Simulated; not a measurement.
# How long does CCSD(T) take for C2H10AlBSi?

C2H10AlBSi (SMILES C[SiH2][B](C)[AlH2]) has 15 atoms, and is taken here as neutral and with spin multiplicity 1. A run at the CCSD(T)/def2-TZVPP level (317 basis functions) took 18 min, on 4 threads of an Arm Neoverse V1.

Neighbour distances include: Si–C 1.88 Å, B–Si 2.02 Å, Al–B 2.12 Å, B–C 1.56 Å. Single points, computed with an electronic-structure code. Hardware for each run: 4 threads of an Arm Neoverse V1.

| Method | Basis | Energy (hartree) | Correlation energy (hartree) | HOMO–LUMO gap (eV) | Dipole (D) | Wall time | Notes |
| --- | --- | --- | --- | --- | --- | --- | --- |
| PBE-D4 | def2-TZVPP (317 functions) | −638.56134 | – | 2.51 | 0.91 | 4.0 s | also forces |
| r²SCAN-D4 | def2-TZVPP (317 functions) | −638.88565 | – | 2.94 | 0.90 | 8.0 s | also forces |
| B3LYP-D4 | def2-TZVPP (317 functions) | −639.09049 | – | 4.20 | 0.90 | 8.0 s | also forces |
| PBE0-D4 | def2-TZVPP (317 functions) | −638.64115 | – | 4.50 | – | 4.5 s |  |
| ωB97X-V | def2-TZVPP (317 functions) | −638.89877 | – | 8.92 | – | 13 s |  |
| B2PLYP | def2-TZVPP (317 functions) | −638.65759 | – | – | – | 9.0 s | 13 frozen orbitals |
| MP2 | def2-QZVPP (611 functions) | −637.83243 | −0.70350 | – | – | 41 s | 13 frozen orbitals |
| CCSD(T) | def2-TZVPP (317 functions) | −637.87124 | −0.76323 | – | – | 18 min | 13 frozen orbitals |

At the same numerical settings on the same kind of machine, r²SCAN-D4/def2-TZVPP took about 2.0 times as long as PBE-D4/def2-TZVPP, and B3LYP-D4/def2-TZVPP about 2.0 times. No ratio to PBE-D4/def2-TZVPP is drawn for the other higher levels, since the runs differ in settings.

The CCSD(T)/def2-TZVPP run was launched with `dft run in.yaml --threads 4 --pin off --events-out ev --progress --plain --max-ram 10444MiB`.

Times are wall-clock times, each measured once on a host shared with other jobs, which makes it rough. The times of the program are those of a development build of December 2026. Unless noted, its times include a search for a lower state from other starts. The results hold for the settings shown, and need not be converged.
